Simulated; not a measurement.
# Timings for GeSi2F8: LDA, CCSD(T) and more

GeSi2F8 (SMILES F[Si](F)(F)[Ge]([F])([F])[Si](F)(F)F) has 11 atoms, and is taken here as neutral and with spin multiplicity 1. A run at the CCSD(T)/def2-TZVPP level (380 basis functions) took 53 s, on one NVIDIA H100 GPU and 4 threads of an AMD EPYC 7R13 (Zen 3).

Neighbour distances: Ge–Si 2.39 Å, Ge–F 1.73 Å, Si–F 1.57 Å. Single points, run with an electronic-structure code. Hardware for each run: one NVIDIA H100 GPU and 4 threads of an AMD EPYC 7R13 (Zen 3).

| Method | Basis | Energy (hartree) | Correlation energy (hartree) | HOMO–LUMO gap (eV) | Dipole (D) | Wall time | Notes |
| --- | --- | --- | --- | --- | --- | --- | --- |
| LDA | def2-TZVPP (380 functions) | −3445.14150 | – | 5.22 | – | 5.5 s |  |
| BLYP-D4 | def2-TZVPP (380 functions) | −3455.66563 | – | 5.40 | – | 4.9 s |  |
| B97M-V | def2-TZVPP (380 functions) | −3454.81199 | – | 5.88 | – | 11 s |  |
| r²SCAN-D4 | def2-TZVPP (380 functions) | −3455.26401 | – | 5.83 | 1.31 | 8.5 s | also forces |
| HSE06-D4 | def2-TZVPP (380 functions) | −3454.33683 | – | 6.75 | – | 5.5 s |  |
| PBE0-D4 | def2-TZVPP (380 functions) | −3454.38053 | – | 7.52 | – | 7.5 s |  |
| r²SCANh-D4 | def2-TZVPP (380 functions) | −3455.20787 | – | 6.62 | – | 6.5 s |  |
| B2PLYP | def2-TZVPP (380 functions) | −3454.63009 | – | – | – | 7.5 s | 27 frozen orbitals |
| MP2 | def2-QZVPP (685 functions) | −3452.67803 | −2.91815 | – | – | 15 s | 27 frozen orbitals |
| RPA@PBE | def2-TZVPP (380 functions) | −3453.11595 | −3.62893 | – | – | 7.0 s | 27 frozen orbitals |
| CCSD(T) | def2-TZVPP (380 functions) | −3452.17446 | −2.51510 | – | – | 53 s | 27 frozen orbitals |

No ratio to LDA/def2-TZVPP is drawn for the higher levels, because of different settings or a GPU on a shared host.

The CCSD(T)/def2-TZVPP run was launched with `dft run in.yaml --threads 4 --pin off --events-out ev --progress --plain --max-ram 66560MiB --backend cuda --devices 0, --max-vram 37GiB`.

Each time is the wall time of a single run on a host shared with other jobs, which makes it rough. Other jobs may have used the GPU too. The program was a development build of December 2026, and later builds may differ in speed. Unless noted, its times include a search for a lower state from other starts. The results hold for the settings shown, and need not be converged.
